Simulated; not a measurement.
# CH4ClOSi at 11 levels of theory: results, times and hardware

CH4ClOSi (SMILES CO[SiH]Cl) has 8 atoms, and is taken here as neutral and with spin multiplicity 2. A run at the CCSD(T)/def2-TZVPP level (202 basis functions) took 3.1 min, on 4 threads of an Arm Neoverse V1. Every run below took under five minutes.

Neighbour distances include: Si–Cl 2.07 Å, Si–O 1.63 Å, C–O 1.41 Å, Si–H 1.49 Å. Single points, run with an electronic-structure code. Settings: unrestricted. Hardware for each run: 4 threads of an Arm Neoverse V1.

| Method | Basis | Energy (hartree) | Correlation energy (hartree) | Dipole (D) | Wall time | Notes |
| --- | --- | --- | --- | --- | --- | --- |
| BLYP-D4 | def2-TZVPP (202 functions) | −865.50919 | – | – | 2.5 s |  |
| revPBE-D4 | def2-TZVPP (202 functions) | −865.36993 | – | – | 2.4 s |  |
| B97M-V | def2-TZVPP (202 functions) | −865.31617 | – | – | 12 s |  |
| r²SCAN-D4 | def2-TZVPP (202 functions) | −865.42023 | – | 1.49 | 6.5 s | also forces |
| HSE06-D4 | def2-TZVPP (202 functions) | −865.11630 | – | – | 4.0 s |  |
| LC-ωPBE | def2-TZVPP (202 functions) | −865.24799 | – | – | 3.1 s |  |
| PBE0-D4 | def2-TZVPP (202 functions) | −865.13667 | – | – | 3.6 s |  |
| PBE-QIDH | def2-TZVPP (202 functions) | −864.94655 | – | – | 4.9 s | 12 frozen orbitals |
| MP2 | def2-QZVPP (374 functions) | −864.39732 | −0.75540 | – | 16 s | 12 frozen orbitals |
| RPA@PBE | def2-TZVPP (202 functions) | −864.72366 | −1.16447 | – | 4.9 s | 12 frozen orbitals |
| CCSD(T) | def2-TZVPP (202 functions) | −864.38076 | −0.76675 | – | 3.1 min | 12 frozen orbitals |

No ratio to BLYP-D4/def2-TZVPP is drawn for the higher levels, because of different settings or searches for a lower state.

The CCSD(T)/def2-TZVPP run was launched with `dft run in.yaml --threads 4 --pin off --events-out ev --progress --plain --max-ram 10444MiB`.

Times are wall-clock times, each measured once on a shared host, where other jobs can slow it. The program was a development build of December 2026, and later builds may differ in speed. Unless noted, its times include a search for a lower state from other starts. The results hold for the settings shown, and need not be converged.
